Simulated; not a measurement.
# What PBE and RPA@PBE cost for Au4

Au4 has 4 atoms, and is taken here as neutral and with spin multiplicity 3, which need not be its ground state. A run at the RPA@PBE/def2-TZVP level (160 basis functions) finished in 12 s, on 4 threads of an Arm Neoverse V1, building on an earlier run. Every run below took under a minute.

Neighbour distances: Au–Au 2.67 to 3.32 Å. Single points, computed with an electronic-structure code. Settings: def2-TZVP (160 functions); unrestricted; no search from other starts; core potential; started from an earlier run. Each one ran with 4 threads of an Arm Neoverse V1.

| Method | Energy (hartree) | Correlation energy (hartree) | Wall time | Notes |
| --- | --- | --- | --- | --- |
| PBE-D4 | −543.18246 | – | 4.5 s |  |
| B97M-V | −542.95157 | – | 19 s |  |
| r²SCAN-D4 | −543.23826 | – | 13 s |  |
| HF | −539.20183 | – | 3.2 s |  |
| B3LYP-D4 | −543.20826 | – | 7.5 s |  |
| HSE06-D4 | −542.97897 | – | 8.0 s |  |
| PBE0-D4 | −542.97975 | – | 8.0 s |  |
| B2PLYP | −542.20862 | – | 12 s | no frozen orbitals |
| MP2 | −540.92291 | −1.72108 | 5.5 s | no frozen orbitals |
| RPA@PBE | −541.27088 | −2.17826 | 12 s | no frozen orbitals |

No ratio to PBE-D4 is drawn for the higher levels, because of a start from an earlier run.

The RPA@PBE run was launched with `dft run in.yaml --threads 4 --pin off --events-out ev --progress --plain --max-ram 3916MiB`.

Times are wall-clock times, each measured once on a shared host, where other jobs can slow it. The program was a development build of December 2026, and later builds may differ in speed. The results hold for the settings shown, and need not be converged.
